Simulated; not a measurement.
# What HF and r²SCAN cost for C2H6Sn2

C2H6Sn2 has 10 atoms, and is taken here as neutral and with spin multiplicity 1. A run at the r²SCAN-D4/def2-SVP level (110 basis functions) finished in 2.1 s, on 2 threads of an Intel Xeon at 2.7 GHz. Every run below took under ten seconds.

Neighbour distances: Sn–C 2.25 to 2.26 Å, C–C 1.54 Å, Sn–H 1.83 to 1.86 Å, C–H 1.10 Å. Single points, computed with an electronic-structure code. Each run used 2 threads of an Intel Xeon at 2.7 GHz.
- r²SCAN-D4 (def2-SVP, 110 functions; no search from other starts; core potential): 2.1 s; energy −508.38212 hartree
- HF (STO-3G, 70 functions): 2.2 s; energy −12004.77567 hartree

No cost ratio is given, since the runs differ in settings.

The r²SCAN-D4/def2-SVP run was launched with `dft run input.yaml --threads 2 --pin off --max-ram 4350MiB --events-out events.jsonl --progress --plain --runs-dir runs`.

Times are wall-clock times, each measured once on a host shared with other jobs, which makes it rough. The program was a development build of December 2026, and later builds may differ in speed. Unless noted, its times include a search for a lower state from other starts. Results belong to these settings; their convergence is not shown here.
